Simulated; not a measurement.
# The cost of calculations on CoH

CoH has 2 atoms, and is taken here as neutral and with spin multiplicity 5, which need not be its ground state. A run at the CCSD(T)/def2-QZVPP level (130 basis functions) finished in 46 s, on one NVIDIA H100 GPU and 2 threads of an AMD EPYC 7R13 (Zen 3). Every run below took under a minute.

Neighbour distances: Co–H 1.52 Å. Single points, run with an electronic-structure code.

| Method | Basis | Energy (hartree) | Correlation energy (hartree) | Wall time | Hardware | Notes |
| --- | --- | --- | --- | --- | --- | --- |
| PBE | def2-SVP (36 functions) | −1382.81606 | – | 18 s | 1 thread, AMD EPYC | unrestricted |
| r²SCAN | def2-SVP (36 functions) | −1383.05732 | – | 35 s | 1 thread, AMD EPYC | unrestricted |
| HF | def2-SVP (36 functions) | −1381.74210 | – | 4.6 s | 1 thread, AMD EPYC | unrestricted |
| B3LYP | def2-SVP (36 functions) | −1383.11467 | – | 9.0 s | 1 thread, AMD EPYC | unrestricted |
| PBE0 | def2-SVP (36 functions) | −1382.84450 | – | 9.0 s | 1 thread, AMD EPYC | unrestricted |
| ωB97M-V | def2-SVP (36 functions) | −1382.98843 | – | 26 s | 1 thread, AMD EPYC | unrestricted |
| B2PLYP | def2-SVP (36 functions) | −1382.76057 | – | 12 s | 1 thread, AMD EPYC | 9 frozen orbitals; unrestricted |
| MP2 | def2-TZVP (51 functions) | −1382.41747 | −0.49160 | 17 s | 1 thread, AMD EPYC | no frozen orbitals; restricted open-shell |
| RPA@PBE | def2-SVP (36 functions) | −1381.99454 | −0.29741 | 20 s | 1 thread, AMD EPYC | 9 frozen orbitals; unrestricted |
| CCSD(T) | def2-SVP (36 functions) | −1381.90884 | −0.16674 | 20 s | 1 thread, AMD EPYC | 9 frozen orbitals; unrestricted |
| CCSD(T) | def2-QZVPP (130 functions) | −1382.25161 | −0.28345 | 46 s | 1 × NVIDIA H100 + 2 threads, AMD EPYC 7R13 (Zen 3) | 9 frozen orbitals; unrestricted |
| CCSDT(Q) | def2-SVP (36 functions) | −1381.90920 | −0.16710 | 48 s | 1 thread, AMD EPYC | 9 frozen orbitals; unrestricted |

No ratio to PBE/def2-SVP is drawn for the higher levels, because of different hardware or settings or searches for a lower state. CCSDT(Q)/def2-SVP lies 0.36 millihartree below CCSD(T)/def2-SVP.

The CCSD(T)/def2-QZVPP run was launched with `dft run in.yaml --threads 2 --pin off --events-out ev --progress --plain --max-ram 24576MiB --backend cuda --devices 0, --max-vram 18GiB`.

Times are wall-clock times, each measured once on a shared host, where other jobs can slow it. Other jobs may have used the GPU too. The times of the program are those of a development build of December 2026. Unless noted, its times include a search for a lower state from other starts. The results hold for the settings shown, and need not be converged.
